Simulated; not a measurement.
How long does CCSD(T) take for SeS4?

SeS4 has 5 atoms, and is taken here with a charge of +1 and with spin multiplicity 2. A run at the CCSD(T)/def2-SVP level (104 basis functions) took 17 s, on 4 threads of an Arm Neoverse V1, building on an earlier run. Every run below took under a minute.

Neighbour distances: Se–S 2.24 to 2.27 Å, S–S 2.06 to 2.12 Å. Single points, computed with an electronic-structure code. Settings: unrestricted; no search from other starts. Each run used 4 threads of an Arm Neoverse V1.

Method     Basis                      Energy (hartree)  Correlation energy (hartree)  Wall time  Notes
PBE-D4     def2-TZVP (196 functions)  −3993.11212       –                             4.2 s      started from an earlier run; also forces
r²SCAN-D4  def2-TZVP (196 functions)  −3993.99966       –                             9.0 s      started from an earlier run
HF         STO-3G (54 functions)      −3946.09833       –                             0.45 s
BHLYP-D4   def2-TZVP (196 functions)  −3994.07769       –                             8.0 s      started from an earlier run
PBE0-D4    def2-TZVP (196 functions)  −3993.28105       –                             8.0 s      started from an earlier run
ωB97M-V    def2-TZVP (196 functions)  −3993.88562       –                             27 s       started from an earlier run
PBE-QIDH   def2-TZVP (196 functions)  −3992.58827       –                             12 s       29 frozen orbitals; started from an earlier run
MP2        def2-TZVP (196 functions)  −3990.65246       −0.92900                      7.0 s      29 frozen orbitals; started from an earlier run
CCSD(T)    def2-SVP (104 functions)   −3989.66048       −0.81982                      17 s       29 frozen orbitals; started from an earlier run

No ratio to PBE-D4/def2-TZVP is drawn for the higher levels, since the runs differ in settings.

The CCSD(T)/def2-SVP run was launched with:
    dft run in.yaml --threads 4 --pin off --events-out ev --progress --plain --max-ram 4787MiB

Times are wall-clock times, each measured once on a host shared with other jobs, which makes it rough. The program was a development build of December 2026, and later builds may differ in speed. The results hold for the settings shown, and need not be converged.
